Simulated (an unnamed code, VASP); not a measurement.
# What r²SCAN cost for Ba3Mn2O8

The system is a crystal of composition Ba3Mn2O8. A relaxation of cell and atoms at the r²SCAN level (13 atoms, 6×6×6 k mesh) finished in 95 s in the unnamed code, on 8 threads of an Arm Neoverse V2, building on an earlier run.

Starting cell: 13 atoms, space group R-3m, edges of 7.869 Å, angles of 42.6°, 15.55 Å³ per atom. Relaxation of cell and atoms, computed with the unnamed code. Further output: populations. Settings: plane waves to 500 eV with PAW; a 6×6×6 k mesh; spin-polarised; started from an earlier run. r²SCAN took 95 s on 8 threads of an Arm Neoverse V2. Result: relaxed volume 15.55 Å³/atom, gap 1.86 eV.

Another cell: 13 atoms, space group R-3m, edges of 7.802 Å, angles of 42.5°, 15.12 Å³ per atom. Single point with forces, stress and populations, computed with VASP 6.6.1. Settings: plane waves to 520 eV with PAW (Ba_sv, Mn_pv, O); a 6×6×6 k mesh; spin-polarised; PBEsol+U (U = 1.9 eV on Mn). Result: gap 1.38 eV, pressure 1.6 GPa, largest force 0.066 eV/Å, net moment 4.00 μB.

The r²SCAN run was launched with `dft run input.yaml --threads 8 --pin off --max-ram 22528MiB --backend cpu --events-out ev --progress --plain --runs-dir out`.

Times are wall-clock times, each measured once on a shared host, where other jobs can slow it. The unnamed code was a development build of December 2026, and later builds may differ in speed. With spin, its times can include a search for a lower state. Gaps are read on the k mesh, which can miss the band edges. The results hold for the settings shown, and need not be converged.
